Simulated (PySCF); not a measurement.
# Timings for C6H13PSi: ωB97X-D and PBE0

C6H13PSi (SMILES CC([SiH3])=PC1CCC1) has 21 atoms, and is taken here as neutral and with spin multiplicity 1. An NMR calculation at the PBE0/pcSseg-1 level (215 basis functions) took 43 s in PySCF, on 1 thread of an Arm Neoverse V1.

Neighbour distances include: C–P 1.68 to 1.85 Å, Si–C 1.88 Å, C–C 1.51 to 1.55 Å, Si–H 1.49 to 1.50 Å. NMR calculations, computed with PySCF 2.14.0 (with in-house routines). Settings: pcSseg-1 (215 functions); density fitting. Each run used 1 thread of an Arm Neoverse V1.
- PBE0 (continuum solvent, dimethylsulfoxide): 43 s; mean C shielding 124.0 ppm, mean H shielding 28.45 ppm, HOMO–LUMO gap 5.25 eV
- ωB97X-D: 53 s; mean C shielding 124.8 ppm, mean H shielding 28.69 ppm, HOMO–LUMO gap 8.74 eV

No cost ratio is given, since the runs differ in settings.

Each time is the wall time of a single run on a host shared with other jobs, which makes it rough. The results hold for the settings shown, and need not be converged.
